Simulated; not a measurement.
# The cost of calculations on CH7BSeSi

CH7BSeSi has 11 atoms, and is taken here as neutral and with spin multiplicity 1. A run at the CCSD(T)/def2-TZVPP level (250 basis functions) needed 2.6 min, on 4 threads of an Arm Neoverse V2.

Neighbour distances include: Si–Se 2.39 Å, B–Se 2.24 Å, Si–C 1.87 Å, B–Si 1.95 Å. Single points, computed with an electronic-structure code. Each run used 4 threads of an Arm Neoverse V2.

| Method | Basis | Energy (hartree) | Correlation energy (hartree) | HOMO–LUMO gap (eV) | Dipole (D) | Wall time | Notes |
| --- | --- | --- | --- | --- | --- | --- | --- |
| PBE-D4 | def2-TZVPP (250 functions) | −2757.64729 | – | 4.63 | 2.49 | 2.5 s | also forces |
| r²SCAN-D4 | def2-TZVPP (250 functions) | −2758.17652 | – | 5.09 | 2.53 | 4.8 s | also forces |
| B3LYP-D4 | def2-TZVPP (250 functions) | −2758.33629 | – | 6.10 | 2.48 | 5.0 s | also forces |
| PBE0-D4 | def2-TZVPP (250 functions) | −2757.76971 | – | 6.50 | – | 3.2 s |  |
| ωB97X-V | def2-TZVPP (250 functions) | −2757.97038 | – | 10.66 | – | 8.0 s |  |
| B2PLYP | def2-TZVPP (250 functions) | −2757.68101 | – | – | – | 6.0 s | 16 frozen orbitals |
| MP2 | def2-QZVPP (483 functions) | −2756.52353 | −1.03053 | – | – | 24 s | 16 frozen orbitals |
| CCSD(T) | def2-TZVPP (250 functions) | −2756.21052 | −0.77668 | – | – | 2.6 min | 16 frozen orbitals |

At the same numerical settings on the same kind of machine, r²SCAN-D4/def2-TZVPP took about 1.9 times as long as PBE-D4/def2-TZVPP, and B3LYP-D4/def2-TZVPP about 2.0 times. No ratio to PBE-D4/def2-TZVPP is drawn for the other higher levels, since the runs differ in settings.

The CCSD(T)/def2-TZVPP run was launched with `dft run in.yaml --threads 4 --pin off --events-out ev --progress --plain --max-ram 10444MiB`.

Times are wall-clock times, each measured once on a host shared with other jobs, which makes it rough. The program was a development build of December 2026, and later builds may differ in speed. Unless noted, its times include a search for a lower state from other starts. The results hold for the settings shown, and need not be converged.
